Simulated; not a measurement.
# GaAsH6 at 3 levels of theory: results, times and hardware

GaAsH6 has 8 atoms, and is taken here with a charge of +1 and with spin multiplicity 2. A run at the PBE0-D4/def2-TZVP level (132 basis functions) finished in 2.2 s, on 4 threads of an Intel Xeon 6975P-C (Granite Rapids), building on an earlier run. Every run below took under ten seconds.

Neighbour distances: Ga–As 2.71 Å, As–H 1.51 Å, Ga–H 1.57 to 1.58 Å. Single points, run with an electronic-structure code. Settings: def2-TZVP (132 functions); unrestricted; no search from other starts; started from an earlier run. Each run used 4 threads of an Intel Xeon 6975P-C (Granite Rapids).
- PBE-D4: 1.2 s; energy −4163.29260 hartree
- r²SCAN-D4: 2.7 s; energy −4163.90590 hartree
- PBE0-D4: 2.2 s; energy −4163.39496 hartree

No ratio to PBE-D4 is drawn for r²SCAN-D4 or PBE0-D4, because of a start from an earlier run.

The PBE0-D4 run was launched with `dft run in.yaml --threads 4 --pin off --events-out ev --progress --plain --max-ram 3916MiB`.

Times are wall-clock times, each measured once on a host shared with other jobs, which makes it rough. The program was a development build of December 2026, and later builds may differ in speed. The results hold for the settings shown, and need not be converged.
